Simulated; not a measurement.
SiNH7Cl at 11 levels of theory: results, times and hardware

SiNH7Cl (SMILES [NH4+].[SiH3]Cl) has 10 atoms, and is taken here with a charge of +1 and with spin multiplicity 1. A run at the CCSD(T)/def2-TZVPPD level (255 basis functions) needed 78 s, on 4 threads of an Arm Neoverse V1. Every run below took under five minutes.

Neighbour distances: Si–Cl 2.11 Å, Si–H 1.47 to 1.48 Å, N–H 1.02 to 1.05 Å. No bond of normal length joins NH4 and SiH3Cl, which come within 2.08 Å. Single points, run with an electronic-structure code. Each one ran with 4 threads of an Arm Neoverse V1.

Method     Basis                        Energy (hartree)  Correlation energy (hartree)  HOMO–LUMO gap (eV)  Wall time  Notes
PBE-D4     def2-TZVPPD (255 functions)  −808.08282        –                             –                   1.8 s
revPBE-D4  def2-TZVPPD (255 functions)  −808.34949        –                             –                   1.9 s
B97M-V     def2-TZVPPD (255 functions)  −808.29199        –                             –                   7.5 s
r²SCAN-D4  def2-TZVPPD (255 functions)  −808.40669        –                             –                   3.5 s
HF         STO-3G (30 functions)        −797.86991        –                             –                   0.10 s
B3LYP-D4   def2-TZVPPD (255 functions)  −808.55143        –                             –                   2.6 s
PBE0-D4    def2-TZVPPD (255 functions)  −808.15934        –                             7.79                2.6 s
ωB97M-V    def2-TZVPPD (255 functions)  −808.40884        –                             –                   7.0 s
B2PLYP     def2-TZVPPD (255 functions)  −808.19840        –                             –                   4.6 s      11 frozen orbitals
MP2        def2-QZVPPD (449 functions)  −807.45203        −0.59995                      –                   15 s       11 frozen orbitals
CCSD(T)    def2-TZVPPD (255 functions)  −807.45768        −0.62978                      –                   78 s       11 frozen orbitals

At the same numerical settings on the same kind of machine, ωB97M-V/def2-TZVPPD took about 4.0 times as long as PBE-D4/def2-TZVPPD, B2PLYP/def2-TZVPPD about 2.6 times and CCSD(T)/def2-TZVPPD about 44 times. No ratio to PBE-D4/def2-TZVPPD is drawn for MP2/def2-QZVPPD, since the runs differ in settings.

The CCSD(T)/def2-TZVPPD run was launched with:
    dft run in.yaml --threads 4 --pin off --events-out ev --progress --plain --max-ram 9574MiB

Times are wall-clock times, each measured once on a host shared with other jobs, which makes it rough. The times of the program are those of a development build of December 2026. Unless noted, its times include a search for a lower state from other starts. Results belong to these settings; their convergence is not shown here.
